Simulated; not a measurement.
# MgBH4O at 2 levels of theory: results, times and hardware

MgBH4O has 7 atoms, and is taken here with a charge of +1 and with spin multiplicity 1. A geometry optimisation at the PBE0-D4/def2-TZVP level (118 basis functions) finished in 18 s, on 2 threads of an Arm Neoverse V1.

Neighbour distances at the start include: Mg–O 1.77 Å, Mg–B 2.46 Å, Mg–H 2.14 Å, O–H 0.97 Å. Geometry optimisation, computed with an electronic-structure code. Settings: def2-TZVP (118 functions). PBE0-D4 took 18 s on 2 threads of an Arm Neoverse V1. Result: energy −302.09449 hartree.

Neighbour distances at the start include: Mg–O 2.02 Å, Mg–B 2.26 Å, Mg–H 1.64 Å, O–H 0.97 Å. Geometry optimisation, run with an electronic-structure code. Settings: def2-SVP (66 functions). PBE-D4 took 14 s on 2 threads of an Arm Neoverse V1. Result: energy −301.86777 hartree.

The PBE0-D4/def2-TZVP run was launched with `dft run in.yaml --threads 2 --pin off --events-out ev --progress --plain --max-ram 4352MiB`.

Times are wall-clock times, each measured once on a host shared with other jobs, which makes it rough. The times of the program are those of a development build of December 2026. Unless noted, its times include a search for a lower state from other starts. Results belong to these settings; their convergence is not shown here.
